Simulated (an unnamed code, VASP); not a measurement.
# The cost of calculations on LuFeO3

The system is a crystal of composition LuFeO3. A run at the r²SCAN level (5 atoms, 6×6×6 k mesh) finished in 5.1 min in VASP, with 1 MPI rank on an Intel Xeon Platinum 8375C (Ice Lake).

Starting cell: 5 atoms, space group Pm-3m, edges of 3.854 Å, angles of 90°, 11.45 Å³ per atom. Relaxation of cell and atoms, computed with the unnamed code. Further output: populations. Settings: plane waves to 420 eV with PAW; a 4×4×4 k mesh; spin-polarised; PBE. Result: relaxed volume 14.50 Å³/atom, no gap, net moment 5.03 μB.

Another cell: 5 atoms, space group Pm-3m, edges of 3.790 Å, angles of 90°, 10.89 Å³ per atom. Single point with populations, run with VASP 6.6.1. Settings: plane waves to 660 eV with PAW (Fe, Lu, O); a 6×6×6 k mesh; spin-polarised. r²SCAN took 5.1 min with 1 MPI rank on an Intel Xeon Platinum 8375C (Ice Lake). Result: no gap, pressure −3.9 GPa, net moment 3.64 μB.

The time of r²SCAN includes a first step with PBE, which took 2.1 min.

Each step of the r²SCAN run was launched with `mpirun -np 1 vasp_std > vasp.out`.

Each time is the wall time of a single run on a shared host, where other jobs can slow it. The unnamed code was a development build of December 2026. Results belong to these settings; their convergence is not shown here.
